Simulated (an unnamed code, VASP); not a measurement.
# Sr5CaF12 at 2 levels of theory: results, times and hardware

The system is an interface cell of composition Sr5CaF12. A run at the HSE06 level (18 atoms, 4×4×1 k mesh) finished in 36 s in the unnamed code, on 7 threads of an Arm Neoverse V2.

Cell: 18 atoms, edges of 3.833, 3.833 and 17.789 Å, angles of 90°. Single point with forces, populations and analysis of states, computed with the unnamed code. Settings: plane waves to 420 eV with PAW; a 4×4×1 k mesh; no spin polarisation. HSE06 took 36 s on 7 threads of an Arm Neoverse V2. Result: gap 9.13 eV, largest force 0.005 eV/Å.

The cell is the same as above. Single point with forces and stress, computed with VASP 6.6.1. Settings: plane waves to 520 eV with PAW (Ca_sv, F, Sr_sv); a 6×6×1 k mesh; no spin polarisation; PBEsol. Result: gap 6.84 eV, largest force 0.014 eV/Å.

The HSE06 run was launched with `dft run in.yaml --threads 7 --pin off --max-ram 13300MiB --runs-dir r --events-out ev --progress --plain`.

Times are wall-clock times, each measured once on a host shared with other jobs, which makes it rough. The times of the unnamed code are those of a development build of December 2026. Gaps lie between the cell's highest filled and lowest empty level on the k mesh. Results belong to these settings; their convergence is not shown here.
